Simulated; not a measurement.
What r²SCAN and CCSD(T) cost for C2H7BGeSi

C2H7BGeSi (SMILES [BH2][GeH]([SiH3])[C]#C) has 12 atoms, and is taken here as neutral and with spin multiplicity 1. A run at the CCSD(T)/def2-SVP level (127 basis functions) needed 39 s, on 2 threads of an Intel Xeon at 2.5 GHz (Skylake/Cascade Lake). Every run below took under a minute.

Neighbour distances include: Ge–Si 2.40 Å, Ge–C 1.90 Å, B–Ge 2.04 Å, C–C 1.22 Å. Single points, run with an electronic-structure code. Each run used 2 threads of an Intel Xeon at 2.5 GHz (Skylake/Cascade Lake).

Method   Basis                       Energy (hartree)  Correlation energy (hartree)  Wall time  Notes
MP2      def2-TZVPP (281 functions)  −2469.53554       −0.78550                      26 s       17 frozen orbitals
CCSD(T)  def2-SVP (127 functions)    −2469.00843       −0.74163                      39 s       17 frozen orbitals

No ratio is drawn from the two times, since the runs differ in settings.

Another geometry was used too. Neighbour distances include: Ge–Si 2.36 Å, Ge–C 1.91 Å, B–Ge 1.99 Å, C–C 1.20 Å. Single point, run with an electronic-structure code. Settings: def2-SVP (127 functions); no search from other starts. r²SCAN-D4 took 8.5 s on 2 threads of an Intel Xeon at 2.5 GHz (Skylake/Cascade Lake). Result: energy −2471.11999 hartree, HOMO–LUMO gap 3.45 eV.

The CCSD(T)/def2-SVP run was launched with:
    dft run input.yaml --threads 2 --pin off --max-ram 5220MiB --events-out events.jsonl --progress --plain --runs-dir runs

Times are wall-clock times, each measured once on a shared host, where other jobs can slow it. The times of the program are those of a development build of December 2026. Unless noted, its times include a search for a lower state from other starts. Results belong to these settings; their convergence is not shown here.
